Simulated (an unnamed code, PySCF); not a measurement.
# C4H7NS: results and run times by method

C4H7NS (SMILES C=CCC(N)=S) has 13 atoms, and is taken here as neutral and with spin multiplicity 1. A run at the CCSD(T)/def2-SVP level (123 basis functions) finished in 17 s in the unnamed code, on 2 threads of an Intel Xeon at 2.7 GHz.

Neighbour distances include: C–S 1.65 Å, C–N 1.35 Å, C–C 1.34 to 1.53 Å, N–H 1.01 to 1.02 Å. Single points, computed with the unnamed code. Each one ran with 2 threads of an Intel Xeon at 2.7 GHz.
- MP2 (def2-TZVPP, 295 functions; 10 frozen orbitals): 11 s; energy −608.63297 hartree, correlation energy −1.03399 hartree
- CCSD(T) (def2-SVP, 123 functions; 10 frozen orbitals): 17 s; energy −608.15019 hartree, correlation energy −0.92522 hartree

No cost ratio is given, since the runs differ in settings.

Another geometry was used too. Neighbour distances include: C–S 1.64 Å, C–N 1.34 Å, C–C 1.32 to 1.51 Å, N–H 1.01 Å. NMR calculation, computed with PySCF 2.14.0 (with in-house routines). Settings: def2-SVP (123 functions); density fitting; ωB97X. Result: mean C shielding 70.5 ppm, mean H shielding 26.94 ppm, HOMO–LUMO gap 9.56 eV.

Neighbour distances include: C–S 1.64 Å, C–N 1.34 Å, C–C 1.32 to 1.51 Å, N–H 1.01 Å. Single point, computed with the unnamed code. Settings: def2-SVP (123 functions); no search from other starts. r²SCAN-D4 took 3.0 s on 2 threads of an Intel Xeon at 2.7 GHz. Result: energy −609.13096 hartree.

The CCSD(T)/def2-SVP run was launched with `dft run input.yaml --threads 2 --pin off --max-ram 4350MiB --events-out events.jsonl --progress --plain --runs-dir runs`.

Each time is the wall time of a single run on a host shared with other jobs, which makes it rough. The unnamed code was a development build of December 2026, and later builds may differ in speed. Unless noted, its times include a search for a lower state from other starts. Results belong to these settings; their convergence is not shown here.
